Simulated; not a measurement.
# The cost of calculations on Se4S2

Se4S2 has 6 atoms, and is taken here with a charge of −1 and with spin multiplicity 2. A run at the RPA@PBE/def2-SVPD level (218 basis functions) needed 25 s, on 4 threads of an Arm Neoverse V2, building on an earlier run. Every run below took under a minute.

Neighbour distances: Se–Se 2.28 to 2.29 Å, Se–S 2.27 Å, S–S 2.13 Å. Single points, computed with an electronic-structure code. Settings: unrestricted; started from an earlier run. Hardware for each run: 4 threads of an Arm Neoverse V2.
- PBE-D4 (def2-SVP, 164 functions; no search from other starts; also forces): 4.2 s; energy −10399.57541 hartree
- r²SCAN-D4 (def2-SVP, 164 functions; no search from other starts): 13 s; energy −10401.25984 hartree
- PBE0-D4 (def2-SVP, 164 functions): 25 s; energy −10399.91018 hartree
- B2PLYP (def2-SVP, 164 functions; 46 frozen orbitals; no search from other starts): 19 s; energy −10399.44883 hartree
- MP2 (def2-SVPD, 218 functions; 46 frozen orbitals; no search from other starts): 28 s; energy −10394.32576 hartree, correlation energy −1.22486 hartree
- RPA@PBE (def2-SVPD, 218 functions; 46 frozen orbitals; no search from other starts): 25 s; energy −10394.84134 hartree, correlation energy −1.86002 hartree

No ratio to PBE-D4/def2-SVP is drawn for the higher levels, since the runs differ in settings.

The RPA@PBE/def2-SVPD run was launched with `dft run in.yaml --threads 4 --pin off --events-out ev --progress --plain --max-ram 4787MiB`.

Each time is the wall time of a single run on a host shared with other jobs, which makes it rough. The program was a development build of December 2026, and later builds may differ in speed. Unless noted, its times include a search for a lower state from other starts. The results hold for the settings shown, and need not be converged.
